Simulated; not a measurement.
How long does CCSD(T) take for C2H6Cl?

C2H6Cl has 9 atoms, and is taken here as neutral and with spin multiplicity 2. A run at the CCSD(T)/def2-TZVPP level (188 basis functions) needed 56 s, on 4 threads of a virtual AMD Turin.

Neighbour distances: C–Cl 1.68 Å, C–H 1.08 to 1.09 Å. No bond of normal length joins CH4 and CH2Cl, which come within 3.16 Å. Single points, run with an electronic-structure code. Settings: unrestricted. Each run used 4 threads of a virtual AMD Turin.

Method     Basis                       Energy (hartree)  Correlation energy (hartree)  Wall time  Notes
BLYP-D4    def2-TZVPP (188 functions)  −539.95788        –                             1.7 s
PBE-D4     def2-TZVPP (188 functions)  −539.69659        –                             2.0 s
B97M-V     def2-TZVPP (188 functions)  −539.88167        –                             3.9 s
r²SCAN-D4  def2-TZVPP (188 functions)  −539.92108        –                             2.3 s
HF         STO-3G (25 functions)       −532.80281        –                             0.20 s
B3LYP-D4   def2-TZVPP (188 functions)  −540.03421        –                             2.4 s
PBE0-D4    def2-TZVPP (188 functions)  −539.75015        –                             2.2 s
ωB97M-V    def2-TZVPP (188 functions)  −539.91598        –                             4.4 s
B2PLYP     def2-TZVPP (188 functions)  −539.78968        –                             3.0 s      7 frozen orbitals
MP2        def2-QZVPP (364 functions)  −539.31773        −0.57831                      8.0 s      7 frozen orbitals
RPA@PBE    def2-TZVPP (188 functions)  −539.63317        −0.94342                      2.7 s      7 frozen orbitals
CCSD(T)    def2-TZVPP (188 functions)  −539.33176        −0.60939                      56 s       7 frozen orbitals

No ratio to PBE-D4/def2-TZVPP is drawn for the higher levels, because of different settings or searches for a lower state.

The CCSD(T)/def2-TZVPP run was launched with:
    dft run in.yaml --threads 4 --pin off --events-out ev --progress --plain --max-ram 9574MiB

Times are wall-clock times, each measured once on a host shared with other jobs, which makes it rough. The times of the program are those of a development build of December 2026. Unless noted, its times include a search for a lower state from other starts. Results belong to these settings; their convergence is not shown here.
